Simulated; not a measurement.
How long does r²SCAN take for OsOCl2?

The system is a periodic cell of composition OsOCl2. A relaxation of cell and atoms at the r²SCAN level (4 atoms, 14×14×14 k mesh) finished in 20 min, on 1 thread of an Arm Neoverse V1.

Starting cell: 4 atoms, edges of 6.294, 6.294 and 3.706 Å, angles of 106.8°, 106.8° and 33.3°, 19.20 Å³ per atom. Relaxations of cell and atoms, run with an electronic-structure code. Settings: no spin polarisation.

Method  Basis        k mesh    Relaxed volume (Å³/atom)  Gap (eV)  Wall time  Hardware
PBE     PAW, 420 eV  8×8×8     21.88                     none      3.1 min    1 thread, Arm Neoverse V2
r²SCAN  PAW, 500 eV  14×14×14  19.29                     none      20 min     1 thread, Arm Neoverse V1

No cost ratio is given, since the runs differ in hardware and settings.

The r²SCAN run was launched with:
    dft run input.yaml --threads 1 --pin off --max-ram 2560MiB --backend cpu --events-out ev --progress --plain --runs-dir out

Each time is the wall time of a single run on a shared host, where other jobs can slow it. The times of the program are those of a development build of December 2026. Results belong to these settings; their convergence is not shown here.
